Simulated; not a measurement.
# Si127O at 2 levels of theory: results, times and hardware

The system is a supercell of composition Si127O with a charge of −1 per cell. A run at the HSE06 level (128 atoms, 1×1×1 shifted k mesh) finished in 3.1 min, on one NVIDIA GB300 GPU and 8 threads of an Arm Neoverse V2. Every run below took under five minutes.

Cell: 128 atoms, edges of 15.366 Å, angles of 60°, 20.04 Å³ per atom. Single points with forces, populations and analysis of states, run with an electronic-structure code. Settings: a 1×1×1 shifted k mesh; spin-polarised; symmetry off. Each one ran with one NVIDIA GB300 GPU and 8 threads of an Arm Neoverse V2.
- r²SCAN (plane waves to 500 eV with PAW): 29 s; gap 0.34 eV, largest force 0.321 eV/Å, net moment 1.00 μB
- HSE06 (plane waves to 420 eV with PAW): 3.1 min; gap 0.64 eV, largest force 0.381 eV/Å, net moment 1.00 μB

No cost ratio is given, since the runs differ in settings. At one k point in this cell, the results of HSE06 may be off.

The HSE06 run was launched with `dft run in.yaml --threads 8 --pin off --max-ram 118750MiB --runs-dir r --events-out ev --progress --plain --backend cuda --devices 0,`.

Each time is the wall time of a single run on a host shared with other jobs, which makes it rough. Other jobs may have used the GPU too. The times of the program are those of a development build of December 2026. With spin, its times can include a search for a lower state. Gaps lie between the cell's highest filled and lowest empty level on the k mesh. Results belong to these settings; their convergence is not shown here.
